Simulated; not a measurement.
What r²SCAN and CCSD(T) cost for InAlSiNH5

InAlSiNH5 has 9 atoms, and is taken here as neutral and with spin multiplicity 1. A run at the CCSD(T)/def2-SVP level (101 basis functions) needed 7.8 s, on 2 threads of an AMD EPYC 7R43 (Zen 3). Every run below took under ten seconds.

Neighbour distances include: In–Si 3.08 Å, In–Al 2.99 Å, Si–N 1.69 Å, Al–N 1.90 Å. Single points, run with an electronic-structure code. Settings: core potential. Each run used 2 threads of an AMD EPYC 7R43 (Zen 3).

Method   Basis                       Energy (hartree)  Correlation energy (hartree)  Wall time  Notes
MP2      def2-TZVPP (235 functions)  −778.19217        −0.69784                      9.3 s      15 frozen orbitals
CCSD(T)  def2-SVP (101 functions)    −777.71292        −0.48009                      7.8 s      15 frozen orbitals

No ratio is drawn from the two times, since the runs differ in settings.

Another geometry was used too. Neighbour distances include: In–Si 2.98 Å, In–Al 3.05 Å, Si–N 1.70 Å, Al–N 1.85 Å. Single point, run with an electronic-structure code. Settings: def2-SVP (101 functions); no search from other starts; core potential. r²SCAN-D4 took 2.7 s on 2 threads of an AMD EPYC 7R43 (Zen 3). Result: energy −779.61325 hartree, HOMO–LUMO gap 2.73 eV.

The CCSD(T)/def2-SVP run was launched with:
    dft run input.yaml --threads 2 --pin off --max-ram 4350MiB --events-out events.jsonl --progress --plain --runs-dir runs

Each time is the wall time of a single run on a host shared with other jobs, which makes it rough. The times of the program are those of a development build of December 2026. Unless noted, its times include a search for a lower state from other starts. Results belong to these settings; their convergence is not shown here.
